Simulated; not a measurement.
Pd2Au4 at 8 levels of theory: results, times and hardware

Pd2Au4 has 6 atoms, and is taken here as neutral and with spin multiplicity 1. A run at the RPA@PBE/def2-TZVP level (240 basis functions) finished in 33 s, on 4 threads of an Intel Xeon 6975P-C (Granite Rapids), building on an earlier run. Every run below took under a minute.

Neighbour distances: Au–Au 2.70 to 2.76 Å, Pd–Au 2.65 to 2.89 Å, Pd–Pd 2.59 Å. Single points, computed with an electronic-structure code. Settings: def2-TZVP (240 functions); no search from other starts; core potential; started from an earlier run. Hardware for each run: 4 threads of an Intel Xeon 6975P-C (Granite Rapids).

Method     Energy (hartree)  Correlation energy (hartree)  HOMO–LUMO gap (eV)  Dipole (D)  Wall time  Notes
PBE-D4     −799.14495        –                             0.11                1.21        3.4 s      also forces
revPBE-D4  −799.40765        –                             0.13                –           3.1 s
r²SCAN-D4  −799.23430        –                             0.27                –           6.0 s
BHLYP-D4   −798.10158        –                             3.38                –           7.5 s
PBE0-D4    −798.85443        –                             1.88                –           6.5 s
ωB97X-V    −798.63113        –                             5.56                –           21 s
MP2        −796.07241        −2.78362                      –                   –           28 s       no frozen orbitals
RPA@PBE    −796.66635        −3.56489                      –                   –           33 s       no frozen orbitals

No ratio to PBE-D4 is drawn for the higher levels, since the runs differ in settings.

The RPA@PBE run was launched with:
    dft run in.yaml --threads 4 --pin off --events-out ev --progress --plain --max-ram 4787MiB

Each time is the wall time of a single run on a host shared with other jobs, which makes it rough. The program was a development build of December 2026, and later builds may differ in speed. Results belong to these settings; their convergence is not shown here.
